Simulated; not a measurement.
# The cost of calculations on C4H5BrSi

C4H5BrSi (SMILES BrC1=CC=C[SiH2]1) has 11 atoms, and is taken here as neutral and with spin multiplicity 1. A run at the CCSD(T)/def2-SVP level (131 basis functions) needed 11 s, on 2 threads of an Intel Xeon 6975P-C (Granite Rapids). Every run below took under a minute.

Neighbour distances include: C–Br 1.89 Å, Si–C 1.88 to 1.89 Å, C–C 1.35 to 1.48 Å, Si–H 1.49 Å. Single points, computed with an electronic-structure code. Each one ran with 2 threads of an Intel Xeon 6975P-C (Granite Rapids).

| Method | Basis | Energy (hartree) | Correlation energy (hartree) | Wall time | Notes |
| --- | --- | --- | --- | --- | --- |
| MP2 | def2-TZVPP (284 functions) | −3016.77966 | −1.02279 | 9.0 s | 18 frozen orbitals |
| CCSD(T) | def2-SVP (131 functions) | −3016.09005 | −0.92217 | 11 s | 18 frozen orbitals |

No cost ratio is given, since the runs differ in settings.

Another geometry was used too. Neighbour distances include: C–Br 1.89 Å, Si–C 1.88 to 1.90 Å, C–C 1.34 to 1.45 Å, Si–H 1.46 Å. Single point, computed with an electronic-structure code. Settings: def2-SVP (131 functions); no search from other starts. r²SCAN-D4 took 1.5 s on 2 threads of an Intel Xeon 6975P-C (Granite Rapids). Result: energy −3018.39448 hartree, HOMO–LUMO gap 3.17 eV.

The CCSD(T)/def2-SVP run was launched with `dft run input.yaml --threads 2 --pin off --max-ram 5220MiB --events-out events.jsonl --progress --plain --runs-dir runs`.

Times are wall-clock times, each measured once on a host shared with other jobs, which makes it rough. The program was a development build of December 2026, and later builds may differ in speed. Unless noted, its times include a search for a lower state from other starts. The results hold for the settings shown, and need not be converged.
